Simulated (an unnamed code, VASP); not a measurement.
# Cs2LiBr3: results and run times by method

The system is a crystal of composition Cs2LiBr3. A relaxation of cell and atoms at the r²SCAN+rVV10 level (6 atoms, 6×6×2 k mesh) took 90 s in the unnamed code, on 2 threads of an Arm Neoverse V1.

Starting cell: 6 atoms, space group P-3m1, edges of 4.547, 4.547 and 12.067 Å, angles of 90°, 90° and 120°, 36.00 Å³ per atom. Relaxation of cell and atoms, run with the unnamed code. Settings: plane waves to 500 eV with PAW; a 6×6×2 k mesh; no spin polarisation. r²SCAN+rVV10 took 90 s on 2 threads of an Arm Neoverse V1. Result: relaxed volume 36.21 Å³/atom, gap 4.52 eV.

The cell is the same as at the start above. Single point with forces and stress, computed with VASP 6.6.1. Settings: plane waves to 750 eV with PAW (Br, Cs_sv, Li_sv); a 6×6×2 k mesh; no spin polarisation; PBEsol with 1 MPI rank on an Intel Xeon. Result: gap 3.96 eV, pressure 0.0 GPa, largest force 0.014 eV/Å.

The r²SCAN+rVV10 run was launched with `dft run input.yaml --threads 2 --pin off --max-ram 2211MiB --backend cpu --events-out ev --progress --plain --runs-dir out`.

Times are wall-clock times, each measured once on a shared host, where other jobs can slow it. The unnamed code was a development build of December 2026, and later builds may differ in speed. Gaps are read on the k mesh, which can miss the band edges. Results belong to these settings; their convergence is not shown here.
